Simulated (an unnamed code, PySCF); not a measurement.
# The cost of calculations on C3H12B2NP

C3H12B2NP (SMILES CBNCB(C)P) has 19 atoms, and is taken here as neutral and with spin multiplicity 1. A run at the CCSD(T)/def2-SVP level (162 basis functions) finished in 45 s in the unnamed code, on 4 threads of an Arm Neoverse V1.

Neighbour distances include: B–P 1.91 Å, C–N 1.46 Å, B–N 1.40 Å, B–C 1.57 to 1.59 Å. Single points, run with the unnamed code. Hardware for each run: 4 threads of an Arm Neoverse V1.
- MP2 (def2-TZVPP, 396 functions; 11 frozen orbitals): 11 s; energy −566.38224 hartree, correlation energy −1.09658 hartree
- CCSD(T) (def2-SVP, 162 functions; 11 frozen orbitals): 45 s; energy −565.94143 hartree, correlation energy −1.01526 hartree

No cost ratio is given, since the runs differ in settings.

Another geometry was used too. Neighbour distances include: B–P 1.89 Å, C–N 1.46 Å, B–N 1.38 Å, B–C 1.58 to 1.59 Å. NMR calculation with field gradients and fields on a grid, run with PySCF 2.14.0 (with in-house routines). Settings: pcSseg-1 (186 functions); density fitting; PBE0. Result: mean C shielding 160.8 ppm, mean H shielding 29.51 ppm, HOMO–LUMO gap 6.15 eV.

Another geometry was used too. Neighbour distances include: B–P 1.89 Å, C–N 1.45 Å, B–N 1.38 Å, B–C 1.57 to 1.59 Å. Single point, computed with the unnamed code. Settings: def2-SVP (162 functions); no search from other starts. r²SCAN-D4 took 2.2 s on 4 threads of an Arm Neoverse V1. Result: energy −566.95054 hartree.

The CCSD(T)/def2-SVP run was launched with `dft run input.yaml --threads 4 --pin off --max-ram 7830MiB --events-out events.jsonl --progress --plain --runs-dir runs`.

Times are wall-clock times, each measured once on a shared host, where other jobs can slow it. The times of the unnamed code are those of a development build of December 2026. Unless noted, its times include a search for a lower state from other starts. Results belong to these settings; their convergence is not shown here.
